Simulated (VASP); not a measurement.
KBa3: results and run times by method

The system is a crystal of composition KBa3. A relaxation of cell and atoms at the r²SCAN level (4 atoms, 4×4×4 k mesh) finished in 10 min in VASP, with 1 MPI rank on an AMD EPYC 9R45 (Zen 5).

Starting cell: 4 atoms, space group Fm-3m, edges of 7.255 Å, angles of 60°, 67.51 Å³ per atom. Relaxations of cell and atoms, run with VASP 6.6.1. Settings: no spin polarisation.

Method  Basis                      k mesh  Relaxed volume (Å³/atom)  Gap (eV)  Wall time  Hardware
LDA     PAW (Ba_sv, K_sv), 500 eV  8×8×8   56.56                     none      9.6 min    1 MPI rank, Intel Xeon
PBEsol  PAW (Ba_sv, K_sv), 500 eV  4×4×4   62.25                     none      3.7 min    1 MPI rank, AMD EPYC (Zen 5)
r²SCAN  PAW (Ba_sv, K_sv), 550 eV  4×4×4   70.07                     none      10 min     1 MPI rank, AMD EPYC 9R45 (Zen 5)

No ratio to LDA is drawn for r²SCAN, since the runs differ in hardware and settings. The time of r²SCAN includes a first relaxation with PBE, which took 65 s.

Each step of the r²SCAN run was launched with:
    mpirun -np 1 vasp_std > vasp.out

Each time is the wall time of a single run on a host shared with other jobs, which makes it rough. The results hold for the settings shown, and need not be converged.
